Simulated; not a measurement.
# What r²SCAN and CCSD(T) cost for C6H10O

C6H10O (SMILES CC1(C=O)CCC1) has 17 atoms, and is taken here as neutral and with spin multiplicity 1. A run at the CCSD(T)/def2-SVP level (148 basis functions) needed 93 s, on 2 threads of an Intel Xeon at 2.5 GHz (Skylake/Cascade Lake). Every run below took under five minutes.

Neighbour distances: C–O 1.20 Å, C–C 1.51 to 1.56 Å, C–H 1.10 to 1.12 Å. Single points, run with an electronic-structure code. Hardware for each run: 2 threads of an Intel Xeon at 2.5 GHz (Skylake/Cascade Lake).
- MP2 (def2-TZVPP, 357 functions; 7 frozen orbitals): 40 s; energy −309.21405 hartree, correlation energy −1.24138 hartree
- CCSD(T) (def2-SVP, 148 functions; 7 frozen orbitals): 93 s; energy −308.74685 hartree, correlation energy −1.11684 hartree

No ratio is drawn from the two times, since the runs differ in settings.

Another geometry was used too. Neighbour distances: C–O 1.20 Å, C–C 1.50 to 1.55 Å, C–H 1.09 to 1.11 Å. Single point, run with an electronic-structure code. Settings: def2-SVP (148 functions); no search from other starts. r²SCAN-D4 took 6.0 s on 2 threads of an Intel Xeon at 2.5 GHz (Skylake/Cascade Lake). Result: energy −309.43484 hartree, HOMO–LUMO gap 4.52 eV.

The CCSD(T)/def2-SVP run was launched with `dft run input.yaml --threads 2 --pin off --max-ram 5220MiB --events-out events.jsonl --progress --plain --runs-dir runs`.

Each time is the wall time of a single run on a host shared with other jobs, which makes it rough. The times of the program are those of a development build of December 2026. Unless noted, its times include a search for a lower state from other starts. The results hold for the settings shown, and need not be converged.
